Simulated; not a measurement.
# The cost of calculations on CaGa63As63

The system is a supercell of composition CaGa63As63 with a charge of −1 per cell. A run at the r²SCAN level (127 atoms, 2×2×2 shifted k mesh) needed 90 s, on one NVIDIA H100 GPU and 4 threads of an AMD EPYC 7R13 (Zen 3).

Cell: 127 atoms, edges of 16.023 Å, angles of 60°, 22.90 Å³ per atom. Single points with forces, run with an electronic-structure code. Settings: spin-polarised; total moment held. Each one ran with one NVIDIA H100 GPU and 4 threads of an AMD EPYC 7R13 (Zen 3).

| Method | Basis | k mesh | Gap (eV) | Largest force (eV/Å) | Net moment (μB) | Wall time | Notes |
| --- | --- | --- | --- | --- | --- | --- | --- |
| PBE | PAW (an earlier set), 420 eV | 1×1×1 | 0.15 | 0.078 | 1.00 | 9.8 s | started from an earlier run |
| r²SCAN | PAW (an earlier set), 500 eV | 2×2×2 shifted | 0.08 | 0.386 | 1.00 | 90 s |  |

No cost ratio is given, since the runs differ in settings.

Times are wall-clock times, each measured once on a host shared with other jobs, which makes it rough. Other jobs may have used the GPU too. The program was a development build of December 2026, and later builds may differ in speed. With spin, its times can include a search for a lower state. Gaps lie between the cell's highest filled and lowest empty level on the k mesh. Results belong to these settings; their convergence is not shown here.
